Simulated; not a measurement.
# Timings for S3: PBE, CCSD(T) and more

S3 has 3 atoms, and is taken here with a charge of +1 and with spin multiplicity 2. A run at the CCSD(T)/def2-TZVPP level (126 basis functions) needed 8.0 s, on 4 threads of an Arm Neoverse V1, building on an earlier run.

Neighbour distances: S–S 1.92 Å. Single points, computed with an electronic-structure code. Settings: unrestricted. Hardware for each run: 4 threads of an Arm Neoverse V1.

| Method | Basis | Energy (hartree) | Correlation energy (hartree) | Wall time | Notes |
| --- | --- | --- | --- | --- | --- |
| PBE-D4 | def2-TZVP (111 functions) | −1193.76322 | – | 2.1 s | no search from other starts; started from an earlier run |
| r²SCAN-D4 | def2-TZVP (111 functions) | −1194.17335 | – | 7.5 s | no search from other starts; started from an earlier run |
| PBE0-D4 | def2-TZVP (111 functions) | −1193.83328 | – | 8.5 s |  |
| CCSD(T) | def2-TZVPP (126 functions) | −1192.82215 | −0.53088 | 8.0 s | 15 frozen orbitals; no search from other starts; started from an earlier run |

No ratio to PBE-D4/def2-TZVP is drawn for r²SCAN-D4/def2-TZVP, PBE0-D4/def2-TZVP or CCSD(T)/def2-TZVPP, because of different settings or a start from an earlier run. ⟨S²⟩ of the unrestricted determinant reaches 1.53, against 0.75 for a pure spin state. The T1 diagnostic reaches 0.058, so coupled cluster is less dependable here than usual.

The CCSD(T)/def2-TZVPP run was launched with `dft run in.yaml --threads 4 --pin off --events-out ev --progress --plain --max-ram 3916MiB`.

Each time is the wall time of a single run on a shared host, where other jobs can slow it. The times of the program are those of a development build of December 2026. Unless noted, its times include a search for a lower state from other starts. Results belong to these settings; their convergence is not shown here.
